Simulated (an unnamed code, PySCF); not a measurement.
# C5H7FSSi: results and run times by method

C5H7FSSi (SMILES Fc1ccc(C[SiH3])s1) has 15 atoms, and is taken here as neutral and with spin multiplicity 1. A run at the CCSD(T)/def2-SVP level (155 basis functions) needed 42 s in the unnamed code, on 4 threads of an Arm Neoverse V1.

Neighbour distances include: C–S 1.75 to 1.76 Å, Si–C 1.91 Å, C–F 1.33 Å, C–C 1.37 to 1.50 Å. Single points, run with the unnamed code. Each run used 4 threads of an Arm Neoverse V1.

| Method | Basis | Energy (hartree) | Correlation energy (hartree) | Wall time | Notes |
| --- | --- | --- | --- | --- | --- |
| MP2 | def2-TZVPP (368 functions) | −980.76673 | −1.35277 | 14 s | 16 frozen orbitals |
| CCSD(T) | def2-SVP (155 functions) | −980.02015 | −1.18565 | 42 s | 16 frozen orbitals |

No cost ratio is given, since the runs differ in settings.

Another geometry was used too. Neighbour distances include: C–S 1.73 to 1.74 Å, Si–C 1.92 Å, C–F 1.34 Å, C–C 1.35 to 1.48 Å. TDDFT calculation with polarisability and fields on a grid, computed with PySCF 2.14.0 (with in-house routines). Settings: def2-SVPD (230 functions); density fitting; PBE0 (6 singlets and 2 triplets). Result: lowest singlet excitation 5.07 eV, HOMO–LUMO gap 5.87 eV.

Neighbour distances include: C–S 1.73 to 1.74 Å, Si–C 1.92 Å, C–F 1.34 Å, C–C 1.35 to 1.48 Å. Single point, run with the unnamed code. Settings: def2-SVP (155 functions); no search from other starts. r²SCAN-D4 took 2.3 s on 4 threads of an Arm Neoverse V1. Result: energy −981.60048 hartree.

The CCSD(T)/def2-SVP run was launched with `dft run input.yaml --threads 4 --pin off --max-ram 7830MiB --events-out events.jsonl --progress --plain --runs-dir runs`.

Times are wall-clock times, each measured once on a host shared with other jobs, which makes it rough. The unnamed code was a development build of December 2026, and later builds may differ in speed. Unless noted, its times include a search for a lower state from other starts. The results hold for the settings shown, and need not be converged.
